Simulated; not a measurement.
# Mn2O2: results and run times by method

Mn2O2 has 4 atoms, and is taken here with a charge of −1 and with spin multiplicity 2. A run at the RPA@PBE/def2-TZVPD level (176 basis functions) needed 7.0 s, on 4 threads of an Arm Neoverse V2, building on an earlier run. Every run below took under a minute.

Neighbour distances: Mn–Mn 2.53 Å, Mn–O 1.82 to 2.02 Å. Single points, run with an electronic-structure code. Settings: unrestricted; no search from other starts. Each one ran with 4 threads of an Arm Neoverse V2.

| Method | Basis | Energy (hartree) | Correlation energy (hartree) | Wall time | Notes |
| --- | --- | --- | --- | --- | --- |
| LDA | def2-TZVPD (176 functions) | −2446.88633 | – | 1.9 s | started from an earlier run |
| BLYP-D4 | def2-TZVPD (176 functions) | −2452.73613 | – | 4.8 s | started from an earlier run |
| r²SCAN-D4 | def2-TZVPD (176 functions) | −2452.53948 | – | 9.0 s | started from an earlier run |
| HF | 6-31G (72 functions) | −2448.82033 | – | 3.2 s |  |
| B3LYP-D4 | def2-TZVPD (176 functions) | −2452.68141 | – | 6.5 s | started from an earlier run |
| PBE0-D4 | def2-TZVPD (176 functions) | −2452.03635 | – | 7.0 s | started from an earlier run |
| ωB97M-V | def2-TZVPD (176 functions) | −2452.43419 | – | 21 s | started from an earlier run |
| MP2 | def2-TZVPD (176 functions) | −2450.77746 | −1.27255 | 3.9 s | 12 frozen orbitals; started from an earlier run |
| RPA@PBE | def2-TZVPD (176 functions) | −2451.27426 | −2.03206 | 7.0 s | 12 frozen orbitals; started from an earlier run |

No ratio to LDA/def2-TZVPD is drawn for the higher levels, because of a start from an earlier run. The highest filled level lies above zero in at least one run, where the extra charge is then held only by the finite basis. ⟨S²⟩ of the unrestricted determinant reaches 5.81, against 0.75 for a pure spin state.

The RPA@PBE/def2-TZVPD run was launched with `dft run in.yaml --threads 4 --pin off --events-out ev --progress --plain --max-ram 3916MiB`.

Each time is the wall time of a single run on a host shared with other jobs, which makes it rough. The program was a development build of December 2026, and later builds may differ in speed. Results belong to these settings; their convergence is not shown here.
